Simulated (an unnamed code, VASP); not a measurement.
# How long does r²SCAN take for In3GaBi4?

The system is a crystal of composition In3GaBi4. A relaxation of cell and atoms at the r²SCAN level (8 atoms, 6×8×6 k mesh) finished in 17 min in the unnamed code, on 2 threads of an Arm Neoverse V2.

Starting cell: 8 atoms, space group Pm, edges of 7.733, 4.691 and 8.125 Å, angles of 90°, 36.84 Å³ per atom. Relaxation of cell and atoms, run with the unnamed code. Settings: plane waves to 500 eV with PAW; a 6×8×6 k mesh; no spin polarisation. r²SCAN took 17 min on 2 threads of an Arm Neoverse V2. Result: relaxed volume 36.88 Å³/atom, no gap.

Another cell: 8 atoms, space group Pm, edges of 7.676, 4.672 and 8.096 Å, angles of 90°, 36.29 Å³ per atom. Single point with forces and stress, computed with VASP 6.6.1. Settings: plane waves to 500 eV with PAW (Bi_d, Ga_d, In_d); a 6×8×6 k mesh; no spin polarisation; PBEsol with 1 MPI rank on an AMD EPYC (Zen 5). Result: no gap, pressure 0.0 GPa, largest force 0.006 eV/Å.

The r²SCAN run was launched with `dft run input.yaml --threads 2 --pin off --max-ram 5120MiB --backend cpu --events-out ev --progress --plain --runs-dir out`.

Each time is the wall time of a single run on a host shared with other jobs, which makes it rough. The unnamed code was a development build of December 2026, and later builds may differ in speed. Results belong to these settings; their convergence is not shown here.
